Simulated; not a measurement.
# How long does CCSD(T) take for HSeI?

HSeI (SMILES [SeH]I) has 3 atoms, and is taken here as neutral and with spin multiplicity 1. A run at the CCSD(T)/def2-TZVPP level (112 basis functions) finished in 20 s, on 1 thread of an Arm Neoverse N1. Every run below took under a minute.

Neighbour distances: Se–I 2.51 Å, Se–H 1.47 Å. Single points, run with an electronic-structure code. Settings: core potential. Each run used 1 thread of an Arm Neoverse N1.
- PBE0 (def2-TZVPD, 125 functions; also forces): 8.4 s; energy −2699.60381 hartree, HOMO–LUMO gap 3.98 eV, dipole 0.74 D
- CCSD(T) (def2-TZVPP, 112 functions; 13 frozen orbitals): 20 s; energy −2697.86669 hartree, correlation energy −0.76838 hartree

No ratio is drawn from the two times, since the runs differ in settings.

Another geometry was used too. Neighbour distances: Se–I 2.47 Å, Se–H 1.45 Å. Single point, computed with an electronic-structure code. Settings: def2-SVP (63 functions); no search from other starts; core potential. r²SCAN-D4 took 2.7 s on 1 thread of an Arm Neoverse N1. Result: energy −2699.67572 hartree.

The CCSD(T)/def2-TZVPP run was launched with `dft run input.yaml --threads 1 --pin off --max-ram 2610MiB --events-out events.jsonl --progress --plain --runs-dir runs`.

Each time is the wall time of a single run on a shared host, where other jobs can slow it. The program was a development build of December 2026, and later builds may differ in speed. Unless noted, its times include a search for a lower state from other starts. The results hold for the settings shown, and need not be converged.
